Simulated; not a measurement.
# C2GeN: results and run times by method

C2GeN (SMILES [C-]#[N+][C]#[Ge-]) has 4 atoms, and is taken here with a charge of −1 and with spin multiplicity 1. A run at the CCSD(T)/def2-TZVPPD level (165 basis functions) took 14 s, on 2 threads of an Arm Neoverse V1. Every run below took under a minute.

Neighbour distances: Ge–C 1.73 Å, C–N 1.19 to 1.31 Å. Single points, computed with an electronic-structure code. Each one ran with 2 threads of an Arm Neoverse V1.

| Method | Basis | Energy (hartree) | Correlation energy (hartree) | HOMO–LUMO gap (eV) | Wall time | Notes |
| --- | --- | --- | --- | --- | --- | --- |
| PBE0 | def2-TZVPD (165 functions) | −2207.53488 | – | 4.31 | 3.6 s | also forces |
| CCSD(T) | def2-TZVPPD (165 functions) | −2206.28956 | −0.78402 | – | 14 s | 12 frozen orbitals |

No ratio is drawn from the two times, since the runs differ in settings.

Another geometry was used too. Neighbour distances: Ge–C 1.73 Å, C–N 1.20 to 1.29 Å. Single point, computed with an electronic-structure code. Settings: def2-SVPD (98 functions); no search from other starts. r²SCAN-D4 took 1.4 s on 2 threads of an Arm Neoverse V1. Result: energy −2207.47604 hartree.

The CCSD(T)/def2-TZVPPD run was launched with `dft run input.yaml --threads 2 --pin off --max-ram 4350MiB --events-out events.jsonl --progress --plain --runs-dir runs`.

Each time is the wall time of a single run on a shared host, where other jobs can slow it. The times of the program are those of a development build of December 2026. Unless noted, its times include a search for a lower state from other starts. The results hold for the settings shown, and need not be converged.
